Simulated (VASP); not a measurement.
Ba3CaO4 at 3 levels of theory: results, times and hardware

The system is a crystal of composition Ba3CaO4. A run at the r²SCAN level (8 atoms, 3×3×3 k mesh) took 2.5 min in VASP, with 1 MPI rank on an AMD EPYC 7R43 (Zen 3).

Cell: 8 atoms, space group Pm-3m, edges of 5.479 Å, angles of 90°, 20.56 Å³ per atom. Single points, run with VASP 6.6.1. Settings: a 3×3×3 k mesh; no spin polarisation.

Method  Basis                          Gap (eV)  Pressure (GPa)  Wall time  Hardware                                               Notes
LDA     PAW (Ba_sv, Ca_sv, O), 600 eV  1.98      −5.6            38 s       1 MPI rank, Intel Xeon Platinum 8259CL (Cascade Lake)
PBEsol  PAW (Ba_sv, Ca_sv, O), 600 eV  2.03      −3.2            66 s       1 MPI rank, Intel Xeon (Emerald Rapids)
r²SCAN  PAW (Ba_sv, Ca_sv, O), 520 eV  2.49      −1.4            2.5 min    1 MPI rank, AMD EPYC 7R43 (Zen 3)                      also fields on a grid

No ratio to LDA is drawn for r²SCAN, since the runs differ in hardware and settings. The time of r²SCAN includes a first step with PBE, which took 32 s.

Starting cell: 8 atoms, space group P4mm, edges of 5.479 Å, angles of 90°, 20.56 Å³ per atom. Relaxation of the atoms, computed with VASP 6.6.1. Settings: plane waves to 520 eV with PAW (Ba_sv, Ca_sv, O); a 3×3×3 k mesh; no spin polarisation. r²SCAN took 32 min with 1 MPI rank on an Intel Xeon Platinum 8259CL (Cascade Lake). Result: gap 2.53 eV.

The time of r²SCAN includes a first step with PBE, which took 33 s.

Each step of the r²SCAN (single point) run was launched with:
    mpirun -np 1 vasp_std > vasp.out

Times are wall-clock times, each measured once on a host shared with other jobs, which makes it rough. Gaps are read on the k mesh, which can miss the band edges. The results hold for the settings shown, and need not be converged.
